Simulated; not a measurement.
# CuZn35O35 at 3 levels of theory: results, times and hardware

The system is a supercell of composition CuZn35O35 with a charge of −1 per cell. A run at the HSE06 level (71 atoms, 1×1×1 k mesh) took 2.4 min, on 8 threads of an Intel Xeon Platinum 8259CL (Cascade Lake), building on an earlier run. Every run below took under five minutes.

Cell: 71 atoms, edges of 9.840, 9.840 and 10.588 Å, angles of 90°, 90° and 120°, 12.50 Å³ per atom. Single points with forces, run with an electronic-structure code. Settings: no spin polarisation. Each one ran with 8 threads of an Intel Xeon Platinum 8259CL (Cascade Lake).

| Method | Basis | k mesh | Gap (eV) | Largest force (eV/Å) | Wall time | Notes |
| --- | --- | --- | --- | --- | --- | --- |
| PBE | PAW (an earlier set), 420 eV | 2×2×2 shifted | 0.99 | 0.534 | 74 s | started from an earlier run; also populations and analysis of states |
| r²SCAN | PAW (an earlier set), 500 eV | 2×2×2 shifted | 1.19 | 0.578 | 1.9 min |  |
| HSE06 | PAW (an earlier set), 420 eV | 1×1×1 | 2.23 | 0.482 | 2.4 min | started from an earlier run; also populations and analysis of states |

No ratio to PBE is drawn for r²SCAN or HSE06, since the runs differ in settings.

The HSE06 run was launched with `dft run input.yaml --threads 8 --pin off --max-ram 19783MiB --backend cpu --events-out ev --progress --plain --runs-dir out`.

Times are wall-clock times, each measured once on a shared host, where other jobs can slow it. The times of the program are those of a development build of December 2026. Gaps lie between the cell's highest filled and lowest empty level on the k mesh. The 1×1×1 mesh is coarse, and a denser one would cost more. Results belong to these settings; their convergence is not shown here.
